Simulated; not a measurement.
C5H6BCl2N at 3 levels of theory: results, times and hardware

C5H6BCl2N (SMILES Cn1ccc(B(Cl)Cl)c1) has 15 atoms, and is taken here as neutral and with spin multiplicity 1. A run at the CCSD(T)/def2-SVP level (164 basis functions) needed 61 s, on 4 threads of an Arm Neoverse V2.

Neighbour distances include: B–Cl 1.76 to 1.77 Å, C–N 1.35 to 1.44 Å, C–C 1.37 to 1.43 Å, B–C 1.52 Å. Single points, computed with an electronic-structure code. Hardware for each run: 4 threads of an Arm Neoverse V2.

Method   Basis                       Energy (hartree)  Correlation energy (hartree)  Wall time  Notes
MP2      def2-TZVPP (385 functions)  −1192.65867       −1.48061                      14 s       17 frozen orbitals
CCSD(T)  def2-SVP (164 functions)    −1191.85406       −1.28104                      61 s       17 frozen orbitals

No ratio is drawn from the two times, since the runs differ in settings.

Another geometry was used too. Neighbour distances include: B–Cl 1.73 Å, C–N 1.34 to 1.44 Å, C–C 1.36 to 1.43 Å, B–C 1.52 Å. Single point, run with an electronic-structure code. Settings: def2-SVP (164 functions); no search from other starts. r²SCAN-D4 took 2.8 s on 4 threads of an Arm Neoverse V2. Result: energy −1193.54130 hartree.

The CCSD(T)/def2-SVP run was launched with:
    dft run input.yaml --threads 4 --pin off --max-ram 7830MiB --events-out events.jsonl --progress --plain --runs-dir runs

Each time is the wall time of a single run on a shared host, where other jobs can slow it. The program was a development build of December 2026, and later builds may differ in speed. Unless noted, its times include a search for a lower state from other starts. The results hold for the settings shown, and need not be converged.
